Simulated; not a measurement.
AsSe3 at 2 levels of theory: results, times and hardware

The system is a crystal of composition AsSe3. A run at the r²SCAN level (8 atoms, 6×8×4 k mesh) needed 87 s, on 1 thread of an Intel Xeon Platinum 8375C (Ice Lake). Every run below took under five minutes.

Cell: 8 atoms, space group P2_1/m, edges of 5.891, 3.888 and 10.945 Å, angles of 90°, 83.5° and 90°, 31.13 Å³ per atom. Single points with forces and stress, computed with an electronic-structure code. Settings: a 6×8×4 k mesh; no spin polarisation. Each run used 1 thread of an Intel Xeon Platinum 8375C (Ice Lake).

Method  Basis        Gap (eV)  Pressure (GPa)  Largest force (eV/Å)  Wall time  Notes
PBE     PAW, 420 eV  none      0.0             0.006                 4.3 min    also bands on a path, DOS, Bader charges, populations and fields on a grid
r²SCAN  PAW, 500 eV  none      −1.2            0.284                 87 s

No cost ratio is given, since the runs differ in settings.

The r²SCAN run was launched with:
    dft run input.yaml --threads 1 --pin off --max-ram 2560MiB --backend cpu --events-out ev --progress --plain --runs-dir out

Times are wall-clock times, each measured once on a host shared with other jobs, which makes it rough. The times of the program are those of a development build of December 2026. The results hold for the settings shown, and need not be converged.
